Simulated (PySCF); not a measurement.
# How long does PBE0 take for C6H5NO2?

C6H5NO2 (SMILES N#CC1=COC=CC1O) has 14 atoms, and is taken here as neutral and with spin multiplicity 1. An NMR calculation at the PBE0/pcSseg-1 level (178 basis functions) took 22 s in PySCF, on 1 thread of an Arm Neoverse V1. Every run below took under a minute.

Neighbour distances include: C–O 1.33 to 1.41 Å, C–N 1.16 Å, C–C 1.33 to 1.52 Å, O–H 0.96 Å. TDDFT calculation with polarisability, computed with PySCF 2.14.0 (with in-house routines). Settings: def2-SVPD (226 functions); density fitting; continuum solvent, methanol. CAM-B3LYP (6 singlets) took 46 s on 1 thread of an Arm Neoverse V1. Result: lowest singlet excitation 5.08 eV, HOMO–LUMO gap 8.23 eV.

The geometry is the same as above. NMR calculation, computed with PySCF 2.14.0 (with in-house routines). Settings: pcSseg-1 (178 functions); density fitting; continuum solvent, methanol. PBE0 took 22 s on 1 thread of an Arm Neoverse V1. Result: mean C shielding 66.9 ppm, mean H shielding 25.73 ppm, HOMO–LUMO gap 5.85 eV.

Times are wall-clock times, each measured once on a shared host, where other jobs can slow it. Results belong to these settings; their convergence is not shown here.
